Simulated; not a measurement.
Ga2AsN: results and run times by method

The system is a crystal of composition Ga2AsN. A run at the HSE06 level (4 atoms, 6×6×4 k mesh) finished in 2.7 min, on 2 threads of an Arm Neoverse V1. Every run below took under five minutes.

Cell: 4 atoms, space group P3m1, edges of 3.583, 3.583 and 6.005 Å, angles of 90°, 90° and 120°, 16.69 Å³ per atom. Single points with forces and stress, run with an electronic-structure code. Settings: no spin polarisation. Each run used 2 threads of an Arm Neoverse V1.

Method  Basis        k mesh   Gap (eV)  Pressure (GPa)  Largest force (eV/Å)  Wall time  Notes
PBE     PAW, 420 eV  12×12×4  none      3.9             0.209                 12 s       also bands on a path
r²SCAN  PAW, 500 eV  6×6×4    none      0.1             0.097                 6.2 s
HSE06   PAW, 420 eV  6×6×4    none      0.3             0.115                 2.7 min    also bands on a path

No ratio to PBE is drawn for r²SCAN or HSE06, since the runs differ in settings.

Starting cell: 4 atoms, space group P3m1, edges of 3.625, 3.625 and 6.095 Å, angles of 90°, 90° and 120°, 17.34 Å³ per atom. Relaxation of cell and atoms, computed with an electronic-structure code. Settings: plane waves to 500 eV with PAW; a 12×12×4 k mesh; no spin polarisation. r²SCAN took 76 s on 2 threads of an Arm Neoverse V1. Result: relaxed volume 16.69 Å³/atom, no gap.

The HSE06 run was launched with:
    dft run input.yaml --threads 2 --pin off --max-ram 2211MiB --backend cpu --events-out ev --progress --plain --runs-dir out

Times are wall-clock times, each measured once on a host shared with other jobs, which makes it rough. The times of the program are those of a development build of December 2026. Results belong to these settings; their convergence is not shown here.
